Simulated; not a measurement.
# BNH4Te at 6 levels of theory: results, times and hardware

BNH4Te has 7 atoms, and is taken here as neutral and with spin multiplicity 1. A run at the CCSD(T)/def2-TZVPP level (168 basis functions) took 56 s, on 2 threads of an Arm Neoverse V2. Every run below took under a minute.

Neighbour distances include: N–Te 1.94 Å, B–Te 2.76 Å, B–N 1.40 Å, Te–H 1.68 Å. Single points, computed with an electronic-structure code. Settings: def2-TZVPP (168 functions); core potential. Hardware for each run: 2 threads of an Arm Neoverse V2.
- PBE-D4: 1.7 s; energy −349.87531 hartree
- r²SCAN-D4: 3.5 s; energy −350.04302 hartree
- B3LYP-D4: 2.4 s; energy −350.09430 hartree
- PBE0-D4: 2.3 s; energy −349.89557 hartree, HOMO–LUMO gap 5.36 eV
- ωB97M-V: 8.0 s; energy −349.91070 hartree
- CCSD(T) (6 frozen orbitals): 56 s; energy −349.22956 hartree, correlation energy −0.82476 hartree

With matching settings and hardware, r²SCAN-D4 took about 2.0 times as long as PBE-D4, ωB97M-V about 4.7 times and CCSD(T) about 33 times.

The CCSD(T) run was launched with `dft run in.yaml --threads 2 --pin off --events-out ev --progress --plain --max-ram 4352MiB`.

Each time is the wall time of a single run on a shared host, where other jobs can slow it. The program was a development build of December 2026, and later builds may differ in speed. Unless noted, its times include a search for a lower state from other starts. The results hold for the settings shown, and need not be converged.
